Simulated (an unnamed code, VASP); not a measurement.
# Mo3Se3S3: PBEsol and r²SCAN

The system is a slab of composition Mo3Se3S3. A run at the r²SCAN level (9 atoms, 9×9×1 k mesh) took 22 s in the unnamed code, on 6 threads of an Intel Xeon 6975P-C (Granite Rapids).

Cell: 9 atoms, edges of 5.629, 5.629 and 24.708 Å, angles of 90°, 90° and 120°. Single point with forces and fields on a grid, computed with the unnamed code. Settings: plane waves to 500 eV with PAW (an earlier set); a 9×9×1 k mesh; no spin polarisation. r²SCAN took 22 s on 6 threads of an Intel Xeon 6975P-C (Granite Rapids). Result: gap 1.59 eV, largest force 0.164 eV/Å.

Another structure of this composition: 9 atoms, edges of 5.633, 5.633 and 24.700 Å, angles of 90°, 90° and 120°. Single point with forces and stress, computed with VASP 6.6.1. Settings: plane waves to 400 eV with PAW (Mo_sv, S, Se); a 9×9×1 k mesh; no spin polarisation; PBEsol-D4. Result: gap 1.46 eV, largest force 0.217 eV/Å.

The r²SCAN run was launched with `dft run input.yaml --threads 6 --pin off --max-ram 17408MiB --backend cpu --events-out ev --progress --plain --runs-dir out`.

Each time is the wall time of a single run on a host shared with other jobs, which makes it rough. The times of the unnamed code are those of a development build of December 2026. Gaps lie between the cell's highest filled and lowest empty level on the k mesh. The results hold for the settings shown, and need not be converged.
